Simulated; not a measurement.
What PBE0 and CCSD(T) cost for GeSiPH5O

GeSiPH5O (SMILES [PH2][GeH]1[O][SiH2]1) has 9 atoms, and is taken here as neutral and with spin multiplicity 1. A run at the CCSD(T)/def2-SVP level (107 basis functions) finished in 9.9 s, on 2 threads of an AMD EPYC 7R43 (Zen 3). Every run below took under a minute.

Neighbour distances include: Ge–P 2.31 Å, Ge–Si 2.28 Å, Ge–O 1.94 Å, Si–O 1.67 Å. Single points, run with an electronic-structure code. Each run used 2 threads of an AMD EPYC 7R43 (Zen 3).

Method   Basis                       Energy (hartree)  Correlation energy (hartree)  HOMO–LUMO gap (eV)  Dipole (D)  Wall time  Notes
PBE0     def2-TZVPD (225 functions)  −2785.55543       –                             5.30                2.31        10 s       also forces
MP2      def2-TZVPP (233 functions)  −2783.64626       −0.76998                      –                   –           6.9 s      20 frozen orbitals
CCSD(T)  def2-SVP (107 functions)    −2782.97653       −0.69358                      –                   –           9.9 s      20 frozen orbitals

No ratio to PBE0/def2-TZVPD is drawn for MP2/def2-TZVPP or CCSD(T)/def2-SVP, since the runs differ in settings.

The CCSD(T)/def2-SVP run was launched with:
    dft run input.yaml --threads 2 --pin off --max-ram 4350MiB --events-out events.jsonl --progress --plain --runs-dir runs

Times are wall-clock times, each measured once on a shared host, where other jobs can slow it. The program was a development build of December 2026, and later builds may differ in speed. Unless noted, its times include a search for a lower state from other starts. Results belong to these settings; their convergence is not shown here.
